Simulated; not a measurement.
# C4H12MoO: results and run times by method

C4H12MoO has 18 atoms, and is taken here as neutral and with spin multiplicity 3, which need not be its ground state. A run at the PBE0-D4/def2-TZVP level (267 basis functions) needed 48 s, on 4 threads of an Arm Neoverse N1. Every run below took under a minute.

Neighbour distances: Mo–O 1.68 Å, Mo–C 2.12 to 2.21 Å, C–H 1.10 to 1.12 Å. Single points, run with an electronic-structure code. Settings: def2-TZVP (267 functions); unrestricted; no search from other starts; core potential. Hardware for each run: 4 threads of an Arm Neoverse N1.
- PBE-D4 (started from an earlier run): 27 s; energy −302.82648 hartree
- r²SCAN-D4 (started from an earlier run): 59 s; energy −302.99072 hartree
- PBE0-D4: 48 s; energy −302.78333 hartree

No ratio to PBE-D4 is drawn for r²SCAN-D4 or PBE0-D4, because of different settings or a start from an earlier run.

The PBE0-D4 run was launched with `dft run in.yaml --threads 4 --pin off --events-out ev --progress --plain --max-ram 4787MiB`.

Times are wall-clock times, each measured once on a shared host, where other jobs can slow it. The program was a development build of December 2026, and later builds may differ in speed. The results hold for the settings shown, and need not be converged.
